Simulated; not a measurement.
# How long does r²SCAN take for GdTaO4?

The system is a crystal of composition GdTaO4. A run at the r²SCAN level (12 atoms, 6×4×4 k mesh) needed 3.2 min, on 1 thread of an Intel Xeon at 2.7 GHz.

Cell: 12 atoms, space group P2/c, edges of 5.197, 5.583 and 5.387 Å, angles of 90°, 96.7° and 90°, 12.94 Å³ per atom. Single points with populations, computed with an electronic-structure code. Settings: a 6×4×4 k mesh; spin-polarised. Each run used 1 thread of an Intel Xeon at 2.7 GHz.
- PBE (plane waves to 420 eV with PAW; started from an earlier run; also analysis of states): 92 s; gap 3.33 eV, net moment 14.00 μB
- r²SCAN (plane waves to 500 eV with PAW; also forces and stress): 3.2 min; gap 4.49 eV, pressure −4.5 GPa, largest force 0.331 eV/Å, net moment 14.00 μB

No ratio is drawn from the two times, since the runs differ in settings.

Starting cell: 12 atoms, space group P2/c, edges of 5.197, 5.584 and 5.386 Å, angles of 90°, 83.3° and 90°, 12.94 Å³ per atom. Relaxation at fixed volume, computed with an electronic-structure code. Further output: populations. Settings: plane waves to 500 eV with PAW; a 4×4×4 k mesh; spin-polarised. r²SCAN took 2.4 min on 4 threads of an Intel Xeon Platinum 8259CL (Cascade Lake). Result: gap 4.52 eV, net moment 14.00 μB.

The r²SCAN (single point) run was launched with `dft run input.yaml --threads 1 --pin off --max-ram 2560MiB --backend cpu --events-out ev --progress --plain --runs-dir out`.

Times are wall-clock times, each measured once on a shared host, where other jobs can slow it. The program was a development build of December 2026, and later builds may differ in speed. With spin, its times can include a search for a lower state. Gaps are read on the k mesh, which can miss the band edges. Some runs may not have reached the lowest state. Results belong to these settings; their convergence is not shown here.
